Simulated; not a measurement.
The cost of calculations on CH5FSi3

CH5FSi3 (SMILES F[SiH]1C[SiH]=[SiH]1) has 10 atoms, and is taken here as neutral and with spin multiplicity 1. A run at the CCSD(T)/def2-SVP level (107 basis functions) needed 7.5 s, on 2 threads of an Arm Neoverse V1. Every run below took under a minute.

Neighbour distances include: Si–Si 2.15 to 2.31 Å, Si–F 1.64 Å, Si–C 1.89 to 1.90 Å, Si–H 1.49 Å. Single points, computed with an electronic-structure code. Hardware for each run: 2 threads of an Arm Neoverse V1.

Method   Basis                       Energy (hartree)  Correlation energy (hartree)  HOMO–LUMO gap (eV)  Dipole (D)  Wall time  Notes
PBE0     def2-TZVPD (251 functions)  −1009.03086       –                             4.21                2.04        12 s       also forces
MP2      def2-TZVPP (258 functions)  −1007.87676       −0.77185                      –                   –           8.4 s      17 frozen orbitals
CCSD(T)  def2-SVP (107 functions)    −1007.30107       −0.67932                      –                   –           7.5 s      17 frozen orbitals

No ratio to PBE0/def2-TZVPD is drawn for MP2/def2-TZVPP or CCSD(T)/def2-SVP, since the runs differ in settings.

Another geometry was used too. Neighbour distances include: Si–Si 2.31 to 2.33 Å, Si–F 1.64 Å, Si–C 1.91 to 1.93 Å, Si–H 1.47 to 1.50 Å. Single point, computed with an electronic-structure code. Settings: def2-SVP (107 functions); no search from other starts. r²SCAN-D4 took 2.5 s on 2 threads of an Arm Neoverse V1. Result: energy −1008.88547 hartree.

The CCSD(T)/def2-SVP run was launched with:
    dft run input.yaml --threads 2 --pin off --max-ram 4350MiB --events-out events.jsonl --progress --plain --runs-dir runs

Times are wall-clock times, each measured once on a shared host, where other jobs can slow it. The times of the program are those of a development build of December 2026. Unless noted, its times include a search for a lower state from other starts. Results belong to these settings; their convergence is not shown here.
